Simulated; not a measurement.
# The cost of calculations on C2H5GeN

C2H5GeN (SMILES C#[C][GeH2][NH2]) has 9 atoms, and is taken here as neutral and with spin multiplicity 1. A run at the CCSD(T)/def2-TZVPP level (211 basis functions) needed 1.9 min, on 2 threads of an Arm Neoverse V2. Every run below took under five minutes.

Neighbour distances include: Ge–N 1.83 Å, Ge–C 1.91 Å, C–C 1.21 Å, Ge–H 1.53 Å. Single points, run with an electronic-structure code. Each run used 2 threads of an Arm Neoverse V2.

| Method | Basis | Energy (hartree) | Correlation energy (hartree) | HOMO–LUMO gap (eV) | Dipole (D) | Wall time | Notes |
| --- | --- | --- | --- | --- | --- | --- | --- |
| BLYP-D4 | def2-TZVPP (211 functions) | −2210.98748 | – | 5.09 | – | 2.2 s |  |
| revPBE-D4 | def2-TZVPP (211 functions) | −2210.78672 | – | 5.16 | – | 2.0 s |  |
| B97M-V | def2-TZVPP (211 functions) | −2210.57583 | – | 5.75 | – | 10 s |  |
| r²SCAN-D4 | def2-TZVPP (211 functions) | −2210.88128 | – | 5.71 | 1.09 | 5.5 s | also forces |
| BHLYP-D4 | def2-TZVPP (211 functions) | −2210.87597 | – | 9.62 | – | 3.2 s |  |
| HSE06-D4 | def2-TZVPP (211 functions) | −2210.54000 | – | 6.66 | – | 3.3 s |  |
| PBE0-D4 | def2-TZVPP (211 functions) | −2210.54736 | – | 7.45 | – | 3.0 s |  |
| B2PLYP | def2-TZVPP (211 functions) | −2210.49244 | – | – | – | 6.0 s | 12 frozen orbitals |
| MP2 | def2-QZVPP (410 functions) | −2209.58962 | −1.07293 | – | – | 22 s | 12 frozen orbitals |
| RPA@PBE | def2-TZVPP (211 functions) | −2209.64789 | −1.23507 | – | – | 5.5 s | 12 frozen orbitals |
| CCSD(T) | def2-TZVPP (211 functions) | −2209.30055 | −0.83167 | – | – | 1.9 min | 12 frozen orbitals |

On like hardware and at like settings, B2PLYP/def2-TZVPP took about 2.7 times as long as BLYP-D4/def2-TZVPP, RPA@PBE/def2-TZVPP about 2.4 times and CCSD(T)/def2-TZVPP about 50 times. No ratio to BLYP-D4/def2-TZVPP is drawn for r²SCAN-D4/def2-TZVPP or MP2/def2-QZVPP, since the runs differ in settings.

The CCSD(T)/def2-TZVPP run was launched with `dft run in.yaml --threads 2 --pin off --events-out ev --progress --plain --max-ram 4352MiB`.

Each time is the wall time of a single run on a host shared with other jobs, which makes it rough. The times of the program are those of a development build of December 2026. Unless noted, its times include a search for a lower state from other starts. Results belong to these settings; their convergence is not shown here.
